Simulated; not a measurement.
Timings for SiH3SF3: PBE, CCSD(T) and more

SiH3SF3 has 8 atoms, and is taken here as neutral and with spin multiplicity 1. A run at the CCSD(T)/def2-TZVPP level (219 basis functions) needed 1.9 min, on 4 threads of an Arm Neoverse V1. Every run below took under five minutes.

Neighbour distances: Si–F 1.58 Å, S–H 1.34 Å, Si–H 1.46 Å. No bond of normal length joins SiHF3 and H2S, which come within 2.96 Å. The geometry need not be a minimum. Single points, computed with an electronic-structure code. Each one ran with 4 threads of an Arm Neoverse V1.

Method     Basis                       Energy (hartree)  Correlation energy (hartree)  HOMO–LUMO gap (eV)  Wall time  Notes
LDA        def2-TZVPP (219 functions)  −984.92780        –                             –                   0.95 s
PBE-D4     def2-TZVPP (219 functions)  −988.77474        –                             –                   1.5 s
B97M-V     def2-TZVPP (219 functions)  −989.10100        –                             –                   7.0 s
r²SCAN-D4  def2-TZVPP (219 functions)  −989.21156        –                             –                   3.6 s
HF         STO-3G (36 functions)       −974.66940        –                             –                   0.10 s
B3LYP-D4   def2-TZVPP (219 functions)  −989.43611        –                             –                   2.1 s
PBE0-D4    def2-TZVPP (219 functions)  −988.83755        –                             8.20                2.4 s
ωB97M-V    def2-TZVPP (219 functions)  −989.26924        –                             –                   6.5 s
PBE-QIDH   def2-TZVPP (219 functions)  −988.63786        –                             –                   4.1 s      13 frozen orbitals
MP2        def2-QZVPP (401 functions)  −988.10150        −1.15740                      –                   15 s       13 frozen orbitals
RPA@PBE    def2-TZVPP (219 functions)  −988.48961        −1.64933                      –                   4.0 s      13 frozen orbitals
CCSD(T)    def2-TZVPP (219 functions)  −988.02881        −1.12077                      –                   1.9 min    13 frozen orbitals

With matching settings and hardware, PBE-QIDH/def2-TZVPP took about 2.7 times as long as PBE-D4/def2-TZVPP, RPA@PBE/def2-TZVPP about 2.7 times and CCSD(T)/def2-TZVPP about 76 times. No ratio to PBE-D4/def2-TZVPP is drawn for MP2/def2-QZVPP, since the runs differ in settings.

The CCSD(T)/def2-TZVPP run was launched with:
    dft run in.yaml --threads 4 --pin off --events-out ev --progress --plain --max-ram 9574MiB

Each time is the wall time of a single run on a host shared with other jobs, which makes it rough. The times of the program are those of a development build of December 2026. Unless noted, its times include a search for a lower state from other starts. The results hold for the settings shown, and need not be converged.
